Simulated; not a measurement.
# What MP2 and CCSD(T) cost for C2H3FGeLi2

C2H3FGeLi2 has 9 atoms, and is taken here as neutral and with spin multiplicity 1. A run at the CCSD(T)/def2-SVP level (107 basis functions) finished in 18 s, on 2 threads of an Intel Xeon at 2.7 GHz. Every run below took under a minute.

Neighbour distances include: Ge–F 2.10 Å, Ge–C 1.98 to 2.01 Å, Li–Ge 2.82 Å, C–C 1.33 Å. Single points, run with an electronic-structure code. Each one ran with 2 threads of an Intel Xeon at 2.7 GHz.

| Method | Basis | Energy (hartree) | Correlation energy (hartree) | Wall time | Notes |
| --- | --- | --- | --- | --- | --- |
| MP2 | def2-TZVPP (221 functions) | −2268.20414 | −0.91282 | 9.0 s | 12 frozen orbitals |
| CCSD(T) | def2-SVP (107 functions) | −2267.55384 | −0.74558 | 18 s | 12 frozen orbitals |

No ratio is drawn from the two times, since the runs differ in settings.

The CCSD(T)/def2-SVP run was launched with `dft run input.yaml --threads 2 --pin off --max-ram 4350MiB --events-out events.jsonl --progress --plain --runs-dir runs`.

Times are wall-clock times, each measured once on a shared host, where other jobs can slow it. The program was a development build of December 2026, and later builds may differ in speed. Unless noted, its times include a search for a lower state from other starts. Results belong to these settings; their convergence is not shown here.
